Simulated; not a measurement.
# C2H2F: results and run times by method

C2H2F has 5 atoms, and is taken here with a charge of −1 and with spin multiplicity 1. A run at the CCSD(T)/def2-TZVPPD level (148 basis functions) finished in 19 s, on 2 threads of an Arm Neoverse V1. Every run below took under a minute.

Neighbour distances: C–F 1.43 Å, C–C 1.31 Å, C–H 1.10 Å. Single points, computed with an electronic-structure code. Settings: def2-TZVPPD (148 functions). Each one ran with 2 threads of an Arm Neoverse V1.

| Method | Energy (hartree) | Correlation energy (hartree) | HOMO–LUMO gap (eV) | Wall time | Notes |
| --- | --- | --- | --- | --- | --- |
| PBE-D4 | −177.06884 | – | – | 1.1 s |  |
| r²SCAN-D4 | −177.17000 | – | – | 2.5 s |  |
| B3LYP-D4 | −177.27209 | – | – | 1.4 s |  |
| PBE0-D4 | −177.06721 | – | 4.51 | 1.4 s |  |
| ωB97M-V | −177.20249 | – | – | 4.7 s |  |
| CCSD(T) | −176.93904 | −0.62933 | – | 19 s | 3 frozen orbitals |

On like hardware and at like settings, r²SCAN-D4 took about 2.2 times as long as PBE-D4, ωB97M-V about 4.1 times and CCSD(T) about 16 times. The highest filled level lies above zero in at least one run, where the extra charge is then held only by the finite basis.

The CCSD(T) run was launched with `dft run in.yaml --threads 2 --pin off --events-out ev --progress --plain --max-ram 4352MiB`.

Each time is the wall time of a single run on a shared host, where other jobs can slow it. The program was a development build of December 2026, and later builds may differ in speed. Unless noted, its times include a search for a lower state from other starts. The results hold for the settings shown, and need not be converged.
